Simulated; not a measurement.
What r²SCAN and CCSD(T) cost for C5H7GeP

C5H7GeP (SMILES [GeH3][c]1cccpc1) has 14 atoms, and is taken here as neutral and with spin multiplicity 1. A run at the CCSD(T)/def2-SVP level (155 basis functions) finished in 2.0 min, on 2 threads of an Intel Xeon at 2.5 GHz (Skylake/Cascade Lake).

Neighbour distances include: Ge–C 1.97 Å, C–P 1.74 to 1.75 Å, C–C 1.39 to 1.41 Å, Ge–H 1.54 Å. Single points, computed with an electronic-structure code. Each run used 2 threads of an Intel Xeon at 2.5 GHz (Skylake/Cascade Lake).

Method   Basis                       Energy (hartree)  Correlation energy (hartree)  Wall time  Notes
MP2      def2-TZVPP (343 functions)  −2610.77050       −1.20106                      51 s       19 frozen orbitals
CCSD(T)  def2-SVP (155 functions)    −2610.07245       −1.09394                      2.0 min    19 frozen orbitals

No ratio is drawn from the two times, since the runs differ in settings.

Another geometry was used too. Neighbour distances include: Ge–C 1.96 Å, C–P 1.73 Å, C–C 1.38 to 1.39 Å, Ge–H 1.49 to 1.50 Å. Single point, computed with an electronic-structure code. Settings: def2-SVP (155 functions); no search from other starts. r²SCAN-D4 took 6.9 s on 2 threads of an Intel Xeon at 2.5 GHz (Skylake/Cascade Lake). Result: energy −2612.42040 hartree, HOMO–LUMO gap 4.29 eV.

The CCSD(T)/def2-SVP run was launched with:
    dft run input.yaml --threads 2 --pin off --max-ram 5220MiB --events-out events.jsonl --progress --plain --runs-dir runs

Each time is the wall time of a single run on a host shared with other jobs, which makes it rough. The times of the program are those of a development build of December 2026. Unless noted, its times include a search for a lower state from other starts. The results hold for the settings shown, and need not be converged.
